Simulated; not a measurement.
# The cost of calculations on CGaMgN

CGaMgN has 4 atoms, and is taken here as neutral and with spin multiplicity 1. A run at the r²SCAN-D4/def2-SVP level (78 basis functions) needed 2.5 s, on 1 thread of an Arm Neoverse V1. Every run below took under ten seconds.

Neighbour distances: Ga–N 2.16 Å, Ga–C 2.17 Å, Mg–N 2.13 Å, C–N 1.23 Å. Single points, computed with an electronic-structure code. Hardware for each run: 1 thread of an Arm Neoverse V1.

| Method | Basis | Energy (hartree) | Wall time | Notes |
| --- | --- | --- | --- | --- |
| r²SCAN-D4 | def2-SVP (78 functions) | −2217.25096 | 2.5 s | no search from other starts |
| HF | STO-3G (37 functions) | −2188.93376 | 1.0 s |  |

No ratio is drawn from the two times, since the runs differ in settings.

The r²SCAN-D4/def2-SVP run was launched with `dft run input.yaml --threads 1 --pin off --max-ram 2610MiB --events-out events.jsonl --progress --plain --runs-dir runs`.

Each time is the wall time of a single run on a shared host, where other jobs can slow it. The program was a development build of December 2026, and later builds may differ in speed. Unless noted, its times include a search for a lower state from other starts. Results belong to these settings; their convergence is not shown here.
